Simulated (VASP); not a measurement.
H4OF2 at 2 levels of theory: results, times and hardware

The system is a periodic cell of composition H4OF2. A run at the r²SCAN level (28 atoms, 6×4×2 k mesh) needed 21 min in VASP, with 1 MPI rank on an Intel Xeon Platinum 8488C (Sapphire Rapids).

Cell: 28 atoms, space group P2_1/c, edges of 3.471, 6.009 and 11.370 Å, angles of 90°, 96.8° and 90°, 8.41 Å³ per atom. Single points with forces, stress and field gradients, computed with VASP 6.6.1. Settings: plane waves to 520 eV with PAW (F, H, O); a 6×4×2 k mesh.

Method  Gap (eV)  Pressure (GPa)  Largest force (eV/Å)  Wall time  Hardware                                                 Notes
PBE     7.14      1.1             0.164                 6.8 min    1 × NVIDIA H100 + 1 MPI rank, AMD EPYC 7R13 (Zen 3)      spin-polarised; also populations
r²SCAN  7.82      −2.3            0.438                 21 min     1 MPI rank, Intel Xeon Platinum 8488C (Sapphire Rapids)  no spin polarisation

No cost ratio is given, since the runs differ in hardware and settings. The time of r²SCAN includes a first step with PBE, which took 5.6 min.

Each step of the r²SCAN run was launched with:
    mpirun -np 1 vasp_std > vasp.out

Times are wall-clock times, each measured once on a shared host, where other jobs can slow it. Other jobs may have used the GPU too. Gaps are read on the k mesh, which can miss the band edges. The results hold for the settings shown, and need not be converged.
